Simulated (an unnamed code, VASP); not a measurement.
# The cost of calculations on AuSnP

The system is a crystal of composition AuSnP. A relaxation of cell and atoms at the r²SCAN+rVV10 level (6 atoms, 6×6×4 k mesh) needed 68 s in the unnamed code, on 2 threads of an Arm Neoverse V1.

Starting cell: 6 atoms, space group P4/nmm, edges of 4.172, 4.172 and 6.902 Å, angles of 90°, 20.02 Å³ per atom. Relaxation of cell and atoms, run with the unnamed code. Settings: plane waves to 500 eV with PAW; a 6×6×4 k mesh; no spin polarisation. r²SCAN+rVV10 took 68 s on 2 threads of an Arm Neoverse V1. Result: relaxed volume 20.15 Å³/atom, no gap.

The cell is the same as at the start above. Single point with forces and stress, computed with VASP 6.6.1. Settings: plane waves to 500 eV with PAW (Au, P, Sn_d); a 4×4×4 k mesh; no spin polarisation; PBEsol. Result: no gap, pressure −0.1 GPa.

The r²SCAN+rVV10 run was launched with `dft run input.yaml --threads 2 --pin off --max-ram 2211MiB --backend cpu --events-out ev --progress --plain --runs-dir out`.

Times are wall-clock times, each measured once on a host shared with other jobs, which makes it rough. The unnamed code was a development build of December 2026, and later builds may differ in speed. Results belong to these settings; their convergence is not shown here.
